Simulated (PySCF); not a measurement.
# How long does PBE0 take for C6H7N3?

C6H7N3 (SMILES c1cc(C2CC2)nnn1) has 16 atoms, and is taken here as neutral and with spin multiplicity 1. An NMR calculation at the PBE0/pcSseg-1 level (188 basis functions) needed 31 s in PySCF, on 1 thread of an Arm Neoverse V2. Every run below took under a minute.

Neighbour distances: N–N 1.29 Å, C–N 1.33 to 1.34 Å, C–C 1.38 to 1.51 Å, C–H 1.08 Å. NMR calculations, computed with PySCF 2.14.0 (with in-house routines). Settings: pcSseg-1 (188 functions); density fitting. Each run used 1 thread of an Arm Neoverse V2.

| Method | Mean C shielding (ppm) | Mean H shielding (ppm) | HOMO–LUMO gap (eV) | Wall time | Notes |
| --- | --- | --- | --- | --- | --- |
| BLYP | 95.1 | 28.46 | 2.65 | 35 s |  |
| PBE0 | 103.7 | 28.27 | 5.28 | 31 s | also field gradients and fields on a grid |

No cost ratio is given, since the runs differ in settings.

Times are wall-clock times, each measured once on a shared host, where other jobs can slow it. The results hold for the settings shown, and need not be converged.
